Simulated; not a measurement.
The cost of calculations on CH4CuO

CH4CuO has 7 atoms, and is taken here with a charge of +1 and with spin multiplicity 1. A run at the CCSD(T)/def2-TZVPPD level (212 basis functions) took 68 s, on 4 threads of an Arm Neoverse V1.

Neighbour distances: Cu–O 1.93 Å, C–O 1.45 Å, O–H 0.96 Å, C–H 1.09 Å. Single points, run with an electronic-structure code. Each run used 4 threads of an Arm Neoverse V1.

Method     Basis                        Energy (hartree)  Correlation energy (hartree)  Wall time  Notes
BLYP-D4    def2-TZVPPD (212 functions)  −1756.11096       –                             2.3 s
PBE-D4     def2-TZVPPD (212 functions)  −1755.66035       –                             1.9 s
B97M-V     def2-TZVPPD (212 functions)  −1755.67444       –                             8.5 s
r²SCAN-D4  def2-TZVPPD (212 functions)  −1755.96155       –                             3.7 s
HF         STO-3G (32 functions)        −1733.74223       –                             0.60 s
B3LYP-D4   def2-TZVPPD (212 functions)  −1756.10504       –                             2.6 s
HSE06-D4   def2-TZVPPD (212 functions)  −1755.66535       –                             3.8 s
ωB97M-V    def2-TZVPPD (212 functions)  −1755.91019       –                             9.5 s
B2PLYP     def2-TZVPPD (212 functions)  −1755.68497       –                             7.5 s      11 frozen orbitals
MP2        def2-QZVPPD (361 functions)  −1754.83130       −0.95172                      23 s       11 frozen orbitals
CCSD(T)    def2-TZVPPD (212 functions)  −1754.71753       −0.88358                      68 s       11 frozen orbitals

On like hardware and at like settings, ωB97M-V/def2-TZVPPD took about 5.0 times as long as PBE-D4/def2-TZVPPD, B2PLYP/def2-TZVPPD about 3.9 times and CCSD(T)/def2-TZVPPD about 35 times. No ratio to PBE-D4/def2-TZVPPD is drawn for MP2/def2-QZVPPD, since the runs differ in settings.

The CCSD(T)/def2-TZVPPD run was launched with:
    dft run in.yaml --threads 4 --pin off --events-out ev --progress --plain --max-ram 9574MiB

Each time is the wall time of a single run on a host shared with other jobs, which makes it rough. The program was a development build of December 2026, and later builds may differ in speed. Unless noted, its times include a search for a lower state from other starts. The results hold for the settings shown, and need not be converged.
